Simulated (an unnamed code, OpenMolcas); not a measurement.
# Timings for GeSiH4F: CCSD(T) and more

GeSiH4F (SMILES F[SiH][GeH3]) has 7 atoms, and is taken here as neutral and with spin multiplicity 2. A run at the CCSD(T)/def2-TZVPP level (177 basis functions) needed 34 s in the unnamed code, on 4 threads of an AMD EPYC 9R45 (Zen 5).

Neighbour distances: Ge–Si 2.39 Å, Si–F 1.61 Å, Ge–H 1.54 Å, Si–H 1.49 Å. Single points, computed with the unnamed code. Settings: unrestricted. Each one ran with 4 threads of an AMD EPYC 9R45 (Zen 5).

| Method | Basis | Energy (hartree) | Correlation energy (hartree) | Dipole (D) | Wall time | Notes |
| --- | --- | --- | --- | --- | --- | --- |
| BLYP-D4 | def2-TZVPP (177 functions) | −2468.85282 | – | – | 0.70 s |  |
| revPBE-D4 | def2-TZVPP (177 functions) | −2468.56033 | – | – | 0.70 s |  |
| B97M-V | def2-TZVPP (177 functions) | −2468.30526 | – | – | 2.4 s |  |
| r²SCAN-D4 | def2-TZVPP (177 functions) | −2468.72856 | – | 1.10 | 1.4 s | also forces |
| CAM-B3LYP-D4 | def2-TZVPP (177 functions) | −2468.91031 | – | – | 1.1 s |  |
| HSE06-D4 | def2-TZVPP (177 functions) | −2468.31406 | – | – | 1.1 s |  |
| PBE0-D4 | def2-TZVPP (177 functions) | −2468.32489 | – | – | 0.95 s |  |
| B2PLYP | def2-TZVPP (177 functions) | −2468.25627 | – | – | 1.4 s | 15 frozen orbitals |
| MP2 | def2-QZVPP (336 functions) | −2467.10829 | −0.91019 | – | 4.4 s | 15 frozen orbitals |
| RPA@PBE | def2-TZVPP (177 functions) | −2467.09627 | −1.01555 | – | 1.1 s | 15 frozen orbitals |
| CCSD(T) | def2-TZVPP (177 functions) | −2466.80420 | −0.66268 | – | 34 s | 15 frozen orbitals |

No ratio to BLYP-D4/def2-TZVPP is drawn for the higher levels, because of different settings or searches for a lower state.

Neighbour distances: Ge–Si 2.39 Å, Si–F 1.61 Å, Ge–H 1.54 Å, Si–H 1.49 Å. Single points, run with OpenMolcas 26.06. Settings: def2-SVPD (117 functions); unrestricted. Each run used 1 thread of an Intel Xeon Platinum 8259CL (Cascade Lake).

| Method | Energy (hartree) | Dipole (D) | Notes |
| --- | --- | --- | --- |
| PBE | −2467.75168 | 1.19 | also forces |
| r²SCAN | −2468.24653 | 1.20 |  |
| HF | −2465.65152 | 1.44 | also forces |
| B3LYP | −2468.38833 | 1.28 | also forces |

On like hardware and at like settings, B3LYP took about as long as PBE. No ratio to PBE is drawn for r²SCAN, since the runs differ in settings.

The CCSD(T)/def2-TZVPP run was launched with `dft run in.yaml --threads 4 --pin off --events-out ev --progress --plain --max-ram 10444MiB`.

Each time is the wall time of a single run on a shared host, where other jobs can slow it. The unnamed code was a development build of December 2026, and later builds may differ in speed. Unless noted, its times include a search for a lower state from other starts. Results belong to these settings; their convergence is not shown here.
